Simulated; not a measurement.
# C6H7ClO: results and run times by method

C6H7ClO (SMILES O=C1C=CCC(Cl)C1) has 15 atoms, and is taken here as neutral and with spin multiplicity 1. A run at the CCSD(T)/def2-SVP level (151 basis functions) finished in 41 s, on 4 threads of an Arm Neoverse V1. Every run below took under a minute.

Neighbour distances: C–Cl 1.81 Å, C–O 1.22 Å, C–C 1.35 to 1.53 Å, C–H 1.09 to 1.11 Å. Single points, run with an electronic-structure code. Each one ran with 4 threads of an Arm Neoverse V1.
- MP2 (def2-TZVPP, 357 functions; 12 frozen orbitals): 12 s; energy −767.15210 hartree, correlation energy −1.38543 hartree
- CCSD(T) (def2-SVP, 151 functions; 12 frozen orbitals): 41 s; energy −766.48093 hartree, correlation energy −1.21804 hartree

No cost ratio is given, since the runs differ in settings.

Another geometry was used too. Neighbour distances: C–Cl 1.80 Å, C–O 1.21 Å, C–C 1.33 to 1.52 Å, C–H 1.08 to 1.10 Å. Single point, computed with an electronic-structure code. Settings: def2-SVP (151 functions); no search from other starts. r²SCAN-D4 took 2.3 s on 4 threads of an Arm Neoverse V1. Result: energy −767.69167 hartree.

The CCSD(T)/def2-SVP run was launched with `dft run input.yaml --threads 4 --pin off --max-ram 7830MiB --events-out events.jsonl --progress --plain --runs-dir runs`.

Each time is the wall time of a single run on a shared host, where other jobs can slow it. The program was a development build of December 2026, and later builds may differ in speed. Unless noted, its times include a search for a lower state from other starts. The results hold for the settings shown, and need not be converged.
